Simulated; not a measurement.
# The cost of calculations on GeSiH3OF

GeSiH3OF (SMILES F[SiH2][O][GeH]) has 7 atoms, and is taken here as neutral and with spin multiplicity 3, which need not be its ground state. A run at the PBE0/def2-TZVPD level (204 basis functions) finished in 6.3 s, on 2 threads of an Intel Xeon 6975P-C (Granite Rapids). Every run below took under ten seconds.

Neighbour distances include: Ge–O 1.80 Å, Si–F 1.62 Å, Si–O 1.65 Å, Ge–H 1.62 Å. Single point, computed with an electronic-structure code. Settings: def2-TZVPD (204 functions); unrestricted. PBE0 took 6.3 s on 2 threads of an Intel Xeon 6975P-C (Granite Rapids). Result: energy −2542.92206 hartree.

Another geometry was used too. Neighbour distances include: Ge–O 1.76 Å, Si–F 1.60 Å, Si–O 1.62 Å, Ge–H 1.68 Å. Single point, run with an electronic-structure code. Settings: def2-SVP (93 functions); unrestricted; no search from other starts. r²SCAN-D4 took 1.4 s on 2 threads of an Intel Xeon 6975P-C (Granite Rapids). Result: energy −2542.78004 hartree.

The PBE0/def2-TZVPD run was launched with `dft run input.yaml --threads 2 --pin off --max-ram 5220MiB --events-out events.jsonl --progress --plain --runs-dir runs`.

Times are wall-clock times, each measured once on a shared host, where other jobs can slow it. The times of the program are those of a development build of December 2026. Unless noted, its times include a search for a lower state from other starts. The results hold for the settings shown, and need not be converged.
